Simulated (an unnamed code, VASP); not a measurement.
# What HSE06 cost for Sr32O33

The system is a supercell of composition Sr32O33 with a charge of −2 per cell. A run at the HSE06 level (65 atoms, 1×1×1 shifted k mesh) finished in 24 s in the unnamed code, on one NVIDIA GB300 GPU and 8 threads of an Arm Neoverse V2.

Cell: 65 atoms, edges of 10.245 Å, angles of 90°, 16.55 Å³ per atom. Single point with forces, populations and analysis of states, run with the unnamed code. Settings: plane waves to 420 eV with PAW; a 1×1×1 shifted k mesh; no spin polarisation; symmetry off. HSE06 took 24 s on one NVIDIA GB300 GPU and 8 threads of an Arm Neoverse V2. Result: gap 4.07 eV, largest force 0.124 eV/Å.

The cell is the same as above. Single point with forces and stress, run with VASP 6.6.1. Settings: plane waves to 520 eV with PAW (O, Sr_sv); a 1×1×1 shifted k mesh; no spin polarisation; symmetry off. PBEsol result: largest force 0.107 eV/Å.

The HSE06 run was launched with `dft run in.yaml --threads 8 --pin off --max-ram 118750MiB --runs-dir r --events-out ev --progress --plain --backend cuda --devices 0,`.

Times are wall-clock times, each measured once on a shared host, where other jobs can slow it. Other jobs may have used the GPU too. The unnamed code was a development build of December 2026, and later builds may differ in speed. Gaps lie between the cell's highest filled and lowest empty level on the k mesh. The results hold for the settings shown, and need not be converged.
